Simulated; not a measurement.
The cost of calculations on CaPb3Se4

The system is a crystal of composition CaPb3Se4. A run at the r²SCAN level (8 atoms, 6×6×6 k mesh) needed 32 s, on 2 threads of an Arm Neoverse V1.

Cell: 8 atoms, space group I4/mmm, edges of 7.504 Å, angles of 131.8°, 131.8° and 70.6°, 28.77 Å³ per atom. Single points with forces and stress, computed with an electronic-structure code. Settings: a 6×6×6 k mesh; no spin polarisation. Hardware for each run: 2 threads of an Arm Neoverse V1.

Method  Basis        Gap (eV)  Pressure (GPa)  Largest force (eV/Å)  Wall time  Notes
PBE     PAW, 420 eV  0.65      0.8             0.011                 20 s       also bands on a path
r²SCAN  PAW, 500 eV  0.93      0.0             0.000                 32 s

No ratio is drawn from the two times, since the runs differ in settings.

The r²SCAN run was launched with:
    dft run input.yaml --threads 2 --pin off --max-ram 3686MiB --backend cpu --events-out ev --progress --plain --runs-dir out

Each time is the wall time of a single run on a host shared with other jobs, which makes it rough. The times of the program are those of a development build of December 2026. Gaps are read on the k mesh, which can miss the band edges. The results hold for the settings shown, and need not be converged.
